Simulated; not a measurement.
# CHFInSi at 2 levels of theory: results, times and hardware

CHFInSi has 5 atoms, and is taken here with a charge of −1 and with spin multiplicity 1. A run at the r²SCAN-D4/def2-SVPD level (107 basis functions) needed 9.9 s, on 1 thread of an AMD EPYC (Zen 3).

Neighbour distances: In–Si 1.76 Å, In–F 1.56 Å, In–C 1.58 Å, In–H 1.41 Å. Single points, computed with an electronic-structure code. Each run used 1 thread of an AMD EPYC (Zen 3).
- r²SCAN-D4 (def2-SVPD, 107 functions; no search from other starts; core potential): 9.9 s; energy −617.02643 hartree, HOMO–LUMO gap 0.37 eV
- HF (STO-3G, 47 functions): 7.5 s; energy −6103.41603 hartree

No ratio is drawn from the two times, since the runs differ in settings. The highest filled level lies above zero in at least one run, where the extra charge is then held only by the finite basis.

The r²SCAN-D4/def2-SVPD run was launched with `dft run input.yaml --threads 1 --pin off --max-ram 2610MiB --events-out events.jsonl --progress --plain --runs-dir runs`.

Each time is the wall time of a single run on a host shared with other jobs, which makes it rough. The times of the program are those of a development build of December 2026. Unless noted, its times include a search for a lower state from other starts. The results hold for the settings shown, and need not be converged.
